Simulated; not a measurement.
# Timings for CH3BClLiSi: HF and r²SCAN

CH3BClLiSi has 8 atoms, and is taken here as neutral and with spin multiplicity 1. A run at the r²SCAN-D4/def2-SVP level (88 basis functions) needed 6.9 s, on 1 thread of an AMD EPYC (Zen 3).

Neighbour distances include: B–Cl 1.83 Å, Si–C 1.76 Å, Li–Cl 2.20 Å, B–C 1.47 Å. Single points, run with an electronic-structure code. Each one ran with 1 thread of an AMD EPYC (Zen 3).

| Method | Basis | Energy (hartree) | Wall time | Notes |
| --- | --- | --- | --- | --- |
| r²SCAN-D4 | def2-SVP (88 functions) | −821.58073 | 6.9 s | no search from other starts |
| HF | STO-3G (36 functions) | −811.01380 | 1.3 s |  |

No cost ratio is given, since the runs differ in settings.

The r²SCAN-D4/def2-SVP run was launched with `dft run input.yaml --threads 1 --pin off --max-ram 2610MiB --events-out events.jsonl --progress --plain --runs-dir runs`.

Times are wall-clock times, each measured once on a shared host, where other jobs can slow it. The times of the program are those of a development build of December 2026. Unless noted, its times include a search for a lower state from other starts. The results hold for the settings shown, and need not be converged.
